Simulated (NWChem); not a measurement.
# What HF and B3LYP cost for BP2H4Cl

BP2H4Cl (SMILES PB(P)Cl) has 8 atoms, and is taken here as neutral and with spin multiplicity 1. A run at the B3LYP/6-31G* level (80 basis functions) took 18 s in NWChem, on 1 thread of an AMD EPYC 9R45 (Zen 5). Every run below took under a minute.

Neighbour distances: B–Cl 1.71 Å, B–P 1.90 Å, P–H 1.38 Å. Single points with forces, computed with NWChem 7.3.0. Hardware for each run: 1 thread of an AMD EPYC 9R45 (Zen 5).

| Method | Basis | Energy (hartree) | HOMO–LUMO gap (eV) | Dipole (D) | Wall time | Notes |
| --- | --- | --- | --- | --- | --- | --- |
| HF | 3-21G (56 functions) | −1162.15534 | 12.00 | 1.10 | 2.4 s |  |
| B3LYP | 6-31G* (80 functions) | −1170.18664 | 5.48 | 0.52 | 18 s | Cartesian functions |
| M06-2X | def2-SVP (88 functions) | −1169.74935 | 7.77 | 0.36 | 24 s |  |

No ratio to HF/3-21G is drawn for B3LYP/6-31G* or M06-2X/def2-SVP, since the runs differ in settings.

The B3LYP/6-31G* run was launched with `nwchem m1.nw > m1.out`.

Times are wall-clock times, each measured once on a shared host, where other jobs can slow it. Results belong to these settings; their convergence is not shown here.
